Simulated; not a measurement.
# How long does CCSD(T) take for C2H4Si2?

C2H4Si2 has 8 atoms, and is taken here as neutral and with spin multiplicity 1. A run at the CCSD(T)/def2-TZVP level (160 basis functions) needed 33 s, on 2 threads of an Intel Xeon at 2.5 GHz (Skylake/Cascade Lake). Every run below took under a minute.

Neighbour distances include: Si–Si 2.29 Å, Si–C 1.84 to 2.20 Å, C–C 1.48 Å, Si–H 1.48 Å. Single points, computed with an electronic-structure code. Hardware for each run: 2 threads of an Intel Xeon at 2.5 GHz (Skylake/Cascade Lake).

| Method | Basis | Energy (hartree) | Wall time | Notes |
| --- | --- | --- | --- | --- |
| r²SCAN-D4 | def2-SVP (84 functions) | −657.15744 | 2.7 s | no search from other starts |
| HF | STO-3G (32 functions) | −648.19270 | 0.57 s |  |

No cost ratio is given, since the runs differ in settings.

Another geometry was used too. Neighbour distances include: Si–Si 2.31 Å, Si–C 1.84 to 2.04 Å, C–C 1.49 Å, Si–H 1.50 Å. Single point, computed with an electronic-structure code. Settings: def2-TZVP (160 functions). CCSD(T) (12 frozen orbitals) took 33 s on 2 threads of an Intel Xeon at 2.5 GHz (Skylake/Cascade Lake). Result: energy −656.47463 hartree, correlation energy −0.61119 hartree.

The CCSD(T)/def2-TZVP run was launched with `dft run input.yaml --threads 2 --pin off --max-ram 4350MiB --events-out events.jsonl --progress --plain --runs-dir runs`.

Times are wall-clock times, each measured once on a host shared with other jobs, which makes it rough. The program was a development build of December 2026, and later builds may differ in speed. Unless noted, its times include a search for a lower state from other starts. Results belong to these settings; their convergence is not shown here.
